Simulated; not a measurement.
# What HF and r²SCAN cost for GaBHCl2F

GaBHCl2F has 6 atoms, and is taken here as neutral and with spin multiplicity 1. A run at the r²SCAN-D4/def2-SVP level (101 basis functions) finished in 3.9 s, on 1 thread of an Arm Neoverse V1. Every run below took under ten seconds.

Neighbour distances: Ga–F 1.85 Å, B–Cl 1.69 Å, B–H 1.17 Å. No bond of normal length joins BHCl2 and GaF, which come within 2.94 Å. Single points, run with an electronic-structure code. Each one ran with 1 thread of an Arm Neoverse V1.
- r²SCAN-D4 (def2-SVP, 101 functions; no search from other starts): 3.9 s; energy −2969.91069 hartree, HOMO–LUMO gap 3.90 eV
- HF (STO-3G, 47 functions): 2.3 s; energy −2933.02514 hartree

No ratio is drawn from the two times, since the runs differ in settings.

The r²SCAN-D4/def2-SVP run was launched with `dft run input.yaml --threads 1 --pin off --max-ram 2610MiB --events-out events.jsonl --progress --plain --runs-dir runs`.

Each time is the wall time of a single run on a shared host, where other jobs can slow it. The times of the program are those of a development build of December 2026. Unless noted, its times include a search for a lower state from other starts. The results hold for the settings shown, and need not be converged.
